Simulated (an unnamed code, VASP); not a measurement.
# What r²SCAN cost for Co6Al6

The system is a slab of composition Co6Al6. A relaxation of the atoms at the r²SCAN level (12 atoms, 10×8×1 k mesh) needed 5.0 min in the unnamed code, on 4 threads of an Intel Xeon Platinum 8259CL (Cascade Lake).

Starting cell: 12 atoms, edges of 3.991, 4.888 and 19.761 Å, angles of 90°. Relaxation of the atoms, run with the unnamed code. Further output: fields on a grid. Settings: plane waves to 500 eV with PAW (an earlier set); a 10×8×1 k mesh; no spin polarisation. r²SCAN took 5.0 min on 4 threads of an Intel Xeon Platinum 8259CL (Cascade Lake). Result: no gap.

Another structure of this composition, at the start: 12 atoms, edges of 4.033, 4.939 and 19.821 Å, angles of 90°. Relaxation of the atoms, computed with VASP 6.6.1. Settings: plane waves to 520 eV with PAW (Al, Co); a 10×8×1 k mesh; no spin polarisation; PBE. Result: no gap.

The r²SCAN run was launched with `dft run input.yaml --threads 4 --pin off --max-ram 10240MiB --backend cpu --events-out ev --progress --plain --runs-dir out`.

Times are wall-clock times, each measured once on a host shared with other jobs, which makes it rough. The times of the unnamed code are those of a development build of December 2026. Results belong to these settings; their convergence is not shown here.
